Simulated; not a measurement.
# CAlOTe at 2 levels of theory: results, times and hardware

CAlOTe (SMILES [Te-][C-]1[O][Al+]1) has 4 atoms, and is taken here with a charge of −1 and with spin multiplicity 1. A run at the r²SCAN-D4/def2-SVPD level (102 basis functions) took 2.7 s, on 1 thread of an Arm Neoverse V2.

Neighbour distances: C–Te 2.02 Å, Al–O 1.86 Å, Al–C 1.95 Å, C–O 1.38 Å. Single points, computed with an electronic-structure code. Hardware for each run: 1 thread of an Arm Neoverse V2.

| Method | Basis | Energy (hartree) | Wall time | Notes |
| --- | --- | --- | --- | --- |
| r²SCAN-D4 | def2-SVPD (102 functions) | −623.67534 | 2.7 s | no search from other starts; core potential |
| HF | STO-3G (46 functions) | −6897.22456 | 0.38 s |  |

No cost ratio is given, since the runs differ in settings.

The r²SCAN-D4/def2-SVPD run was launched with `dft run input.yaml --threads 1 --pin off --max-ram 2610MiB --events-out events.jsonl --progress --plain --runs-dir runs`.

Each time is the wall time of a single run on a shared host, where other jobs can slow it. The times of the program are those of a development build of December 2026. Unless noted, its times include a search for a lower state from other starts. The results hold for the settings shown, and need not be converged.
